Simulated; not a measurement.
# The cost of calculations on Be2TeS

The system is a crystal of composition Be2TeS. A run at the G₀W₀@PBE level (4 atoms, 4×4×4 k mesh) needed 62 s, on 2 threads of an Intel Xeon Platinum 8559C (Emerald Rapids). Every run below took under five minutes.

Cell: 4 atoms, space group P-4m2, edges of 3.736, 3.736 and 5.251 Å, angles of 90°, 18.32 Å³ per atom. Single points, computed with an electronic-structure code. Settings: no spin polarisation. Each one ran with 2 threads of an Intel Xeon Platinum 8559C (Emerald Rapids).

| Method | Basis | k mesh | Gap (eV) | Pressure (GPa) | Largest force (eV/Å) | Wall time | Notes |
| --- | --- | --- | --- | --- | --- | --- | --- |
| PBE | PAW, 420 eV | 8×8×6 | 1.67 | 0.2 | 0.033 | 4.5 s | also forces, stress and bands on a path |
| r²SCAN | PAW, 500 eV | 8×8×6 | 2.05 | 0.0 | 0.003 | 7.0 s | also forces, stress and bands on a path |
| HSE06 | PAW, 420 eV | 6×6×4 | 2.41 | −0.9 | 0.009 | 81 s | also forces, stress and bands on a path |
| PBE0 | PAW, 420 eV | 6×6×4 | 3.08 | −0.9 | 0.009 | 86 s | also forces, stress and bands on a path |
| G₀W₀@PBE | PAW, 420 eV | 4×4×4 | 2.63 | – | – | 62 s | 218 empty bands; screening to 120 eV; contour deformation |

No ratio to PBE is drawn for the higher levels, since the runs differ in settings. The 2.63 eV of G₀W₀@PBE is a quasiparticle gap; its starting point has 1.67 eV.

Starting cell: 4 atoms, space group P-4m2, edges of 3.739, 3.739 and 5.260 Å, angles of 90°, 18.38 Å³ per atom. Relaxation of cell and atoms, run with an electronic-structure code. Settings: plane waves to 500 eV with PAW; a 6×6×4 k mesh; no spin polarisation. r²SCAN took 9.8 s on 2 threads of an Intel Xeon Platinum 8559C (Emerald Rapids). Result: relaxed volume 18.32 Å³/atom, gap 2.05 eV.

The G₀W₀@PBE run was launched with `dft run input.yaml --threads 2 --pin off --max-ram 2211MiB --backend cpu --events-out ev --progress --plain --runs-dir out`.

Times are wall-clock times, each measured once on a host shared with other jobs, which makes it rough. The program was a development build of December 2026, and later builds may differ in speed. Gaps are read on the k mesh, which can miss the band edges. The results hold for the settings shown, and need not be converged.
